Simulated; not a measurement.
The cost of calculations on CHFINaSi

CHFINaSi has 6 atoms, and is taken here as neutral and with spin multiplicity 1. A run at the r²SCAN-D4/def2-SVP level (92 basis functions) needed 3.9 s, on 1 thread of an Arm Neoverse V1. Every run below took under ten seconds.

Neighbour distances include: Si–I 2.62 Å, Na–I 3.14 Å, Na–Si 3.44 Å, Si–C 1.75 Å. Single points, run with an electronic-structure code. Each one ran with 1 thread of an Arm Neoverse V1.

Method     Basis                    Energy (hartree)  Wall time  Notes
r²SCAN-D4  def2-SVP (92 functions)  −887.72371        3.9 s      no search from other starts; core potential
HF         STO-3G (56 functions)    −7432.08920       0.80 s

No ratio is drawn from the two times, since the runs differ in settings.

The r²SCAN-D4/def2-SVP run was launched with:
    dft run input.yaml --threads 1 --pin off --max-ram 2610MiB --events-out events.jsonl --progress --plain --runs-dir runs

Times are wall-clock times, each measured once on a shared host, where other jobs can slow it. The times of the program are those of a development build of December 2026. Unless noted, its times include a search for a lower state from other starts. The results hold for the settings shown, and need not be converged.
